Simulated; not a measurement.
# What PBE and PBE0 cost for C4H13NSi

C4H13NSi has 19 atoms, and is taken here as neutral and with spin multiplicity 3, which need not be its ground state. A run at the PBE0-D4/def2-TZVP level (270 basis functions) needed 58 s, on 4 threads of an Intel Xeon at 2.5 GHz.

Neighbour distances include: Si–N 1.74 Å, Si–C 1.88 Å, C–N 1.45 to 1.46 Å, C–C 1.53 Å. Single points, run with an electronic-structure code. Settings: def2-TZVP (270 functions); unrestricted; no search from other starts. Hardware for each run: 4 threads of an Intel Xeon at 2.5 GHz.
- PBE-D4 (started from an earlier run): 20 s; energy −503.96445 hartree
- r²SCAN-D4 (started from an earlier run): 49 s; energy −504.23893 hartree
- PBE0-D4: 58 s; energy −504.01704 hartree

No ratio to PBE-D4 is drawn for r²SCAN-D4 or PBE0-D4, because of different settings or a start from an earlier run.

The PBE0-D4 run was launched with `dft run in.yaml --threads 4 --pin off --events-out ev --progress --plain --max-ram 4787MiB`.

Each time is the wall time of a single run on a shared host, where other jobs can slow it. The program was a development build of December 2026, and later builds may differ in speed. Results belong to these settings; their convergence is not shown here.
